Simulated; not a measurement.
# BSi2SbH6 at 3 levels of theory: results, times and hardware

BSi2SbH6 (SMILES [BH2-]1[SiH]2[SiH2][SbH+]12) has 10 atoms, and is taken here as neutral and with spin multiplicity 1. A run at the CCSD(T)/def2-SVP level (106 basis functions) finished in 6.6 s, on 2 threads of an Intel Xeon 6975P-C (Granite Rapids). Every run below took under ten seconds.

Neighbour distances include: Si–Sb 2.63 to 2.83 Å, B–Sb 2.48 Å, Si–Si 2.31 Å, B–Si 1.96 Å. Single points, run with an electronic-structure code. Settings: core potential. Each one ran with 2 threads of an Intel Xeon 6975P-C (Granite Rapids).
- MP2 (def2-TZVPP, 249 functions; 15 frozen orbitals): 7.2 s; energy −846.00504 hartree, correlation energy −0.72108 hartree
- CCSD(T) (def2-SVP, 106 functions; 15 frozen orbitals): 6.6 s; energy −845.53910 hartree, correlation energy −0.49455 hartree

No cost ratio is given, since the runs differ in settings.

Another geometry was used too. Neighbour distances include: Si–Sb 2.61 to 2.98 Å, B–Sb 2.39 Å, Si–Si 2.31 Å, B–Si 1.94 Å. Single point, run with an electronic-structure code. Settings: def2-SVP (106 functions); no search from other starts; core potential. r²SCAN-D4 took 1.4 s on 2 threads of an Intel Xeon 6975P-C (Granite Rapids). Result: energy −847.47967 hartree, HOMO–LUMO gap 3.14 eV.

The CCSD(T)/def2-SVP run was launched with `dft run input.yaml --threads 2 --pin off --max-ram 4350MiB --events-out events.jsonl --progress --plain --runs-dir runs`.

Times are wall-clock times, each measured once on a shared host, where other jobs can slow it. The program was a development build of December 2026, and later builds may differ in speed. Unless noted, its times include a search for a lower state from other starts. Results belong to these settings; their convergence is not shown here.
